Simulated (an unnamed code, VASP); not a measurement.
How long does HSE06 take for Ca6S6?

The system is a slab of composition Ca6S6. A run at the HSE06 level (12 atoms, 4×4×1 k mesh) took 1.9 min in the unnamed code, on 7 threads of an Arm Neoverse V2.

Cell: 12 atoms, edges of 3.983, 3.983 and 27.083 Å, angles of 90°. Single points with forces, populations and analysis of states, computed with the unnamed code. Settings: a 4×4×1 k mesh; no spin polarisation. Hardware for each run: 7 threads of an Arm Neoverse V2.

Method  Basis        Gap (eV)  Largest force (eV/Å)  Wall time
r²SCAN  PAW, 500 eV  2.78      0.126                 8.4 s
HSE06   PAW, 420 eV  3.41      0.127                 1.9 min

No cost ratio is given, since the runs differ in settings.

Another structure of this composition, at the start: 12 atoms, edges of 3.988, 3.988 and 28.101 Å, angles of 90°. Relaxation of the atoms, computed with VASP 6.6.1. Settings: plane waves to 520 eV with PAW (Ca_sv, S); a 7×7×1 k mesh; no spin polarisation; PBE-D3(BJ). Result: gap 2.35 eV.

Each time is the wall time of a single run on a shared host, where other jobs can slow it. The unnamed code was a development build of December 2026, and later builds may differ in speed. Gaps lie between the cell's highest filled and lowest empty level on the k mesh. Results belong to these settings; their convergence is not shown here.
